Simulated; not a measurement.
# Ba8Zr3Sn5O24: results and run times by method

The system is a periodic cell of composition Ba8Zr3Sn5O24. A run at the r²SCAN level (40 atoms, 1×1×1 shifted k mesh) took 17 s, on 7 threads of an Arm Neoverse V2. Every run below took under a minute.

Starting cell: 40 atoms, edges of 8.289 Å, angles of 90°, 14.24 Å³ per atom. Relaxation of the atoms and part of the cell, run with an electronic-structure code. Further output: populations. Settings: plane waves to 420 eV with PAW; a 1×1×1 shifted k mesh; no spin polarisation; symmetry off. PBEsol took 28 s on 7 threads of an Arm Neoverse V2. Result: relaxed volume 14.23 Å³/atom, gap 3.48 eV.

Another cell: 40 atoms, edges of 8.288 Å, angles of 90°, 14.23 Å³ per atom. Single point with forces, populations and analysis of states, computed with an electronic-structure code. Settings: plane waves to 500 eV with PAW; a 1×1×1 shifted k mesh; no spin polarisation; symmetry off. r²SCAN took 17 s on 7 threads of an Arm Neoverse V2. Result: gap 4.20 eV, largest force 0.239 eV/Å.

The r²SCAN run was launched with `dft run in.yaml --threads 7 --pin off --max-ram 13300MiB --runs-dir r --events-out ev --progress --plain`.

Each time is the wall time of a single run on a host shared with other jobs, which makes it rough. The times of the program are those of a development build of December 2026. Gaps are read on the k mesh, which can miss the band edges. The 1×1×1 mesh is coarse, and a denser one would cost more. Results belong to these settings; their convergence is not shown here.
